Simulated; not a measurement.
What r²SCAN and PBE0 cost for C2H5NaSi

C2H5NaSi (SMILES C=C[SiH2][Na]) has 9 atoms, and is taken here as neutral and with spin multiplicity 3, which need not be its ground state. A run at the PBE0/def2-TZVPD level (197 basis functions) finished in 15 s, on 2 threads of an Arm Neoverse V1. Every run below took under a minute.

Neighbour distances include: Na–Si 2.77 Å, Si–C 1.89 Å, C–C 1.34 Å, Si–H 1.51 Å. Single point, computed with an electronic-structure code. Settings: def2-TZVPD (197 functions); unrestricted. PBE0 took 15 s on 2 threads of an Arm Neoverse V1. Result: energy −530.59536 hartree.

Another geometry was used too. Neighbour distances include: Na–Si 2.75 Å, Si–C 1.88 Å, C–C 1.32 Å, Si–H 1.48 Å. Single point, computed with an electronic-structure code. Settings: def2-SVP (86 functions); unrestricted; no search from other starts. r²SCAN-D4 took 3.6 s on 2 threads of an Arm Neoverse V1. Result: energy −530.56206 hartree.

The PBE0/def2-TZVPD run was launched with:
    dft run input.yaml --threads 2 --pin off --max-ram 4350MiB --events-out events.jsonl --progress --plain --runs-dir runs

Each time is the wall time of a single run on a host shared with other jobs, which makes it rough. The program was a development build of December 2026, and later builds may differ in speed. Unless noted, its times include a search for a lower state from other starts. The results hold for the settings shown, and need not be converged.
